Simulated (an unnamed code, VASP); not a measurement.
# How long does r²SCAN take for ScCo2Si2?

The system is a crystal of composition ScCo2Si2. A relaxation of cell and atoms at the r²SCAN level (5 atoms, 8×8×8 k mesh) finished in 35 s in the unnamed code, on 1 thread of an AMD EPYC 9R45 (Zen 5).

Starting cell: 5 atoms, space group I4/mmm, edges of 5.456 Å, angles of 138.5°, 138.5° and 60.1°, 14.09 Å³ per atom. Relaxation of cell and atoms, computed with the unnamed code. Settings: plane waves to 500 eV with PAW; an 8×8×8 k mesh; no spin polarisation. r²SCAN took 35 s on 1 thread of an AMD EPYC 9R45 (Zen 5). Result: relaxed volume 13.41 Å³/atom, no gap.

Another cell: 5 atoms, space group I4/mmm, edges of 5.457 Å, angles of 139.8°, 139.8° and 58.1°, 13.41 Å³ per atom. Single point with forces, stress and populations, run with VASP 6.6.1. Settings: plane waves to 600 eV with PAW (Co, Sc_sv, Si); a 6×6×6 k mesh; spin-polarised; PBE. Result: no gap, pressure 3.5 GPa, largest force 0.241 eV/Å.

The r²SCAN run was launched with `dft run input.yaml --threads 1 --pin off --max-ram 2560MiB --backend cpu --events-out ev --progress --plain --runs-dir out`.

Times are wall-clock times, each measured once on a shared host, where other jobs can slow it. The times of the unnamed code are those of a development build of December 2026. Some runs may not have reached the lowest state. The results hold for the settings shown, and need not be converged.
